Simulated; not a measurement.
# TiHO: results and run times by method

TiHO has 3 atoms, and is taken here as neutral and with spin multiplicity 2. A run at the CCSDT(Q)/def2-TZVPP level (109 basis functions) finished in 49 s, on one NVIDIA H100 GPU and 2 threads of an AMD EPYC 7R13 (Zen 3). Every run below took under five minutes.

Neighbour distances: Ti–O 1.70 Å, Ti–H 1.85 Å. Single points, computed with an electronic-structure code.

| Method | Basis | Energy (hartree) | Correlation energy (hartree) | Dipole (D) | Wall time | Hardware | Notes |
| --- | --- | --- | --- | --- | --- | --- | --- |
| LDA | def2-TZVPP (109 functions) | −922.69636 | – | – | 7.0 s | 1 × NVIDIA H100 + 2 threads, AMD EPYC 7R13 (Zen 3) | unrestricted |
| PBE | def2-TZVPP (109 functions) | −924.98824 | – | – | 19 s | 1 × NVIDIA H100 + 2 threads, AMD EPYC 7R13 (Zen 3) | unrestricted |
| r²SCAN | def2-TZVPP (109 functions) | −925.21483 | – | 0.51 | 7.0 s | 1 × NVIDIA H100 + 2 threads, AMD EPYC 7R13 (Zen 3) | unrestricted; also forces |
| HF | def2-TZVPP (109 functions) | −923.86366 | – | – | 21 s | 1 thread, AMD EPYC 7R13 (Zen 3) | unrestricted |
| B3LYP | def2-TZVPP (109 functions) | −925.30242 | – | – | 4.4 s | 1 × NVIDIA H100 + 2 threads, AMD EPYC 7R13 (Zen 3) | unrestricted |
| PBE0 | def2-TZVPP (109 functions) | −924.99452 | – | 0.91 | 7.5 s | 1 × NVIDIA H100 + 2 threads, AMD EPYC 7R13 (Zen 3) | unrestricted; also forces |
| ωB97M-V | def2-TZVPP (109 functions) | −925.19756 | – | 1.08 | 7.0 s | 1 × NVIDIA H100 + 2 threads, AMD EPYC 7R13 (Zen 3) | unrestricted; also forces |
| B2PLYP | def2-TZVPP (109 functions) | −924.99789 | – | – | 5.5 s | 1 × NVIDIA H100 + 2 threads, AMD EPYC 7R13 (Zen 3) | 10 frozen orbitals; unrestricted |
| MP2 | 6-31G* (53 functions) | −924.04842 | −0.29476 | – | 6.5 s | 1 thread, Arm Neoverse V1 | 10 frozen orbitals; restricted open-shell; also forces |
| RPA@PBE | def2-TZVPP (109 functions) | −924.40879 | −0.61078 | – | 6.5 s | 1 × NVIDIA H100 + 2 threads, AMD EPYC 7R13 (Zen 3) | 10 frozen orbitals; unrestricted |
| CCSD(T) | def2-TZVPP (109 functions) | −924.25210 | −0.38843 | – | 15 s | 1 × NVIDIA H100 + 2 threads, AMD EPYC 7R13 (Zen 3) | 10 frozen orbitals; unrestricted |
| CCSD(T) | def2-QZVPP (180 functions) | −924.29266 | −0.40966 | – | 60 s | 1 × NVIDIA H100 + 2 threads, AMD EPYC 7R13 (Zen 3) | 10 frozen orbitals; unrestricted |
| CCSDT(Q) | def2-TZVPP (109 functions) | −924.25615 | −0.39247 | – | 49 s | 1 × NVIDIA H100 + 2 threads, AMD EPYC 7R13 (Zen 3) | 10 frozen orbitals; unrestricted |

No ratio to PBE/def2-TZVPP is drawn for the higher levels, because of different hardware or settings or searches for a lower state. CCSDT(Q)/def2-TZVPP lies 4.05 millihartree below CCSD(T)/def2-TZVPP. The T1 diagnostic reaches 0.054, so coupled cluster is less dependable here than usual.

Another geometry was used too. Neighbour distances: Ti–O 1.61 Å, Ti–H 1.79 Å. Single points, computed with an electronic-structure code.

| Method | Basis | Energy (hartree) | Wall time | Hardware | Notes |
| --- | --- | --- | --- | --- | --- |
| PBE | def2-TZVPP (109 functions) | −925.01200 | 4.2 s | 1 × NVIDIA H100 + 2 threads, AMD EPYC 7R13 (Zen 3) | unrestricted |
| SC-NEVPT2(5,5) | def2-SVP (50 functions) | −923.94402 | 14 s | 1 thread, Arm Neoverse N1 | frozen core; restricted open-shell |

No ratio is drawn from the two times, since the runs differ in hardware and settings.

The CCSDT(Q)/def2-TZVPP run was launched with `dft run in.yaml --threads 2 --pin off --events-out ev --progress --plain --max-ram 24576MiB --backend cuda --devices 0, --max-vram 18GiB`.

Times are wall-clock times, each measured once on a shared host, where other jobs can slow it. Other jobs may have used the GPU too. The times of the program are those of a development build of December 2026. Unless noted, its times include a search for a lower state from other starts. The results hold for the settings shown, and need not be converged.
